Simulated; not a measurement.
The cost of calculations on GaSiNH3Se

GaSiNH3Se (SMILES [NH2+]=[SiH][Se+2]#[Ga-2]) has 7 atoms, and is taken here with a charge of +1 and with spin multiplicity 1. A run at the CCSD(T)/def2-SVP level (111 basis functions) took 6.6 s, on 2 threads of an Intel Xeon Gold 6455B (Sapphire Rapids). Every run below took under ten seconds.

Neighbour distances include: Ga–Se 2.75 Å, Si–Se 2.17 Å, Si–N 1.68 Å, Si–H 1.49 Å. Single points, computed with an electronic-structure code. Hardware for each run: 2 threads of an Intel Xeon Gold 6455B (Sapphire Rapids).

Method   Basis                       Energy (hartree)  Correlation energy (hartree)  HOMO–LUMO gap (eV)  Wall time  Notes
PBE0     def2-TZVPD (218 functions)  −4671.61352       –                             5.07                6.0 s      also forces
MP2      def2-TZVPP (211 functions)  −4668.90204       −0.77018                      –                   3.9 s      24 frozen orbitals
CCSD(T)  def2-SVP (111 functions)    −4668.12006       −0.70938                      –                   6.6 s      24 frozen orbitals

No ratio to PBE0/def2-TZVPD is drawn for MP2/def2-TZVPP or CCSD(T)/def2-SVP, since the runs differ in settings.

Another geometry was used too. Neighbour distances include: Ga–Se 2.82 Å, Si–Se 2.16 Å, Si–N 1.68 Å, Si–H 1.45 Å. Single point, run with an electronic-structure code. Settings: def2-SVP (111 functions); no search from other starts. r²SCAN-D4 took 1.2 s on 2 threads of an Intel Xeon Gold 6455B (Sapphire Rapids). Result: energy −4671.54775 hartree, HOMO–LUMO gap 3.64 eV.

The CCSD(T)/def2-SVP run was launched with:
    dft run input.yaml --threads 2 --pin off --max-ram 4350MiB --events-out events.jsonl --progress --plain --runs-dir runs

Times are wall-clock times, each measured once on a shared host, where other jobs can slow it. The program was a development build of December 2026, and later builds may differ in speed. Unless noted, its times include a search for a lower state from other starts. Results belong to these settings; their convergence is not shown here.
